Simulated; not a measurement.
# How long does r²SCAN take for KSbO3?

The system is a crystal of composition KSbO3. A relaxation of cell and atoms at the r²SCAN+rVV10 level (10 atoms, 6×6×6 k mesh) took 80 s, on 4 threads of an Arm Neoverse V2.

Starting cell: 10 atoms, space group R-3c, edges of 5.621 Å, angles of 60.1°, 12.60 Å³ per atom. Relaxation of cell and atoms, run with an electronic-structure code. Settings: plane waves to 500 eV with PAW; a 6×6×6 k mesh; no spin polarisation. r²SCAN+rVV10 took 80 s on 4 threads of an Arm Neoverse V2. Result: relaxed volume 12.35 Å³/atom, no gap.

Starting cell: 10 atoms, space group R-3c, edges of 5.743 Å, angles of 60.1°, 13.42 Å³ per atom. Relaxation of cell and atoms, run with an electronic-structure code. Settings: plane waves to 420 eV with PAW; a 6×6×6 k mesh; no spin polarisation. PBE took 7.6 min on 1 thread of an Intel Xeon at 2.5 GHz (Skylake/Cascade Lake). Result: relaxed volume 21.28 Å³/atom, gap 1.88 eV.

The r²SCAN+rVV10 run was launched with `dft run input.yaml --threads 4 --pin off --max-ram 4608MiB --backend cpu --events-out ev --progress --plain --runs-dir out`.

Each time is the wall time of a single run on a shared host, where other jobs can slow it. The times of the program are those of a development build of December 2026. Gaps are read on the k mesh, which can miss the band edges. The results hold for the settings shown, and need not be converged.
